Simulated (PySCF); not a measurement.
# Timings for C2H6Tm: BLYP and TPSS

C2H6Tm has 9 atoms, and is taken here as neutral and with spin multiplicity 1. A run at the TPSS level (89 basis functions) took 6.5 s in PySCF, on 2 threads of an Arm Neoverse V2, building on an earlier run. Every run below took under ten seconds.

Neighbour distances: Tm–C 2.50 Å, C–H 1.11 Å. Single points with forces, run with PySCF 2.14.0. Settings: Tm lcecp-0-SVP with ECP59, C def2-SVP, H def2-SVP (89 functions); density fitting; 13 f electrons in the core, outside the multiplicity; started from an earlier run. Each one ran with 2 threads of an Arm Neoverse V2.
- BLYP: 4.4 s; energy −112.09938 hartree, HOMO–LUMO gap 1.69 eV, dipole 4.85 D
- TPSS: 6.5 s; energy −112.20511 hartree, HOMO–LUMO gap 2.01 eV, dipole 5.44 D

No ratio is drawn from the two times, because of a start from an earlier run.

The TPSS run was launched with `OMP_NUM_THREADS=2 python run.py`.

Times are wall-clock times, each measured once on a host shared with other jobs, which makes it rough. Results belong to these settings; their convergence is not shown here.
